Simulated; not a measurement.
# What PBE and r²SCAN50 cost for BeCu2GeS4

The system is a crystal of composition BeCu2GeS4. A run at the r²SCAN50 level (8 atoms, 4×4×4 k mesh) finished in 8.5 min, on 2 threads of an Arm Neoverse V2.

Cell: 8 atoms, space group I-42m, edges of 6.427 Å, angles of 133.5°, 133.5° and 67.8°, 17.15 Å³ per atom. Single points with forces, stress and bands on a path, run with an electronic-structure code. Settings: an 8×8×8 k mesh; no spin polarisation. Each run used 2 threads of an Arm Neoverse V2.

| Method | Basis | Gap (eV) | Pressure (GPa) | Largest force (eV/Å) | Wall time |
| --- | --- | --- | --- | --- | --- |
| PBE | PAW, 420 eV | 0.46 | 2.3 | 0.239 | 22 s |
| r²SCAN | PAW, 500 eV | 0.69 | 0.0 | 0.004 | 40 s |

No ratio is drawn from the two times, since the runs differ in settings.

Starting cell: 8 atoms, space group I-42m, edges of 6.367 Å, angles of 133.2°, 133.2° and 68.3°, 16.83 Å³ per atom. Relaxation of cell and atoms, computed with an electronic-structure code. Settings: plane waves to 500 eV with PAW; a 6×6×6 k mesh; no spin polarisation. r²SCAN+rVV10 took 62 s on 4 threads of an Arm Neoverse V1. Result: relaxed volume 16.96 Å³/atom, gap 0.70 eV.

Another cell: 8 atoms, space group I-42m, edges of 5.342, 5.342 and 6.465 Å, angles of 65.6°, 65.6° and 90°, 18.72 Å³ per atom. Single point with forces, stress, bands on a path, DOS, Bader charges, populations and fields on a grid, run with an electronic-structure code. Settings: plane waves to 500 eV with PAW; a 4×4×4 k mesh; no spin polarisation. r²SCAN50 took 8.5 min on 2 threads of an Arm Neoverse V2. Result: gap 3.61 eV, pressure −7.1 GPa, largest force 2.181 eV/Å.

The forces show that the atoms are well away from equilibrium.

The r²SCAN50 run was launched with `dft run input.yaml --threads 2 --pin off --max-ram 5120MiB --backend cpu --events-out ev --progress --plain --runs-dir out`.

Each time is the wall time of a single run on a shared host, where other jobs can slow it. The program was a development build of December 2026, and later builds may differ in speed. Gaps are read on the k mesh, which can miss the band edges. Results belong to these settings; their convergence is not shown here.
